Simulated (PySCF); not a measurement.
# C4H6O3S: results and run times by method

C4H6O3S (SMILES CS(=O)C1CC(=O)O1) has 14 atoms, and is taken here as neutral and with spin multiplicity 1. An NMR calculation at the PBE0/pcSseg-1 level (173 basis functions) needed 21 s in PySCF, on 1 thread of an Arm Neoverse V1. Every run below took under a minute.

Neighbour distances include: S–O 1.46 Å, C–S 1.84 to 1.88 Å, C–O 1.18 to 1.43 Å, C–C 1.52 to 1.53 Å. NMR calculations with field gradients, computed with PySCF 2.14.0 (with in-house routines). Settings: density fitting. Each run used 1 thread of an Arm Neoverse V1.
- BP86 (6-31++G**, 184 functions; also a triplet excitation): 45 s; mean C shielding 111.9 ppm, mean H shielding 28.60 ppm, HOMO–LUMO gap 4.40 eV
- PBE (pcSseg-0, 88 functions; also a triplet excitation and fields on a grid): 21 s; mean C shielding 96.9 ppm, mean H shielding 29.60 ppm, HOMO–LUMO gap 3.87 eV
- PBE0 (pcSseg-1, 173 functions): 21 s; mean C shielding 99.4 ppm, mean H shielding 28.39 ppm, HOMO–LUMO gap 6.87 eV

No ratio to PBE/pcSseg-0 is drawn for PBE0/pcSseg-1, since the runs differ in settings.

Each time is the wall time of a single run on a shared host, where other jobs can slow it. The results hold for the settings shown, and need not be converged.
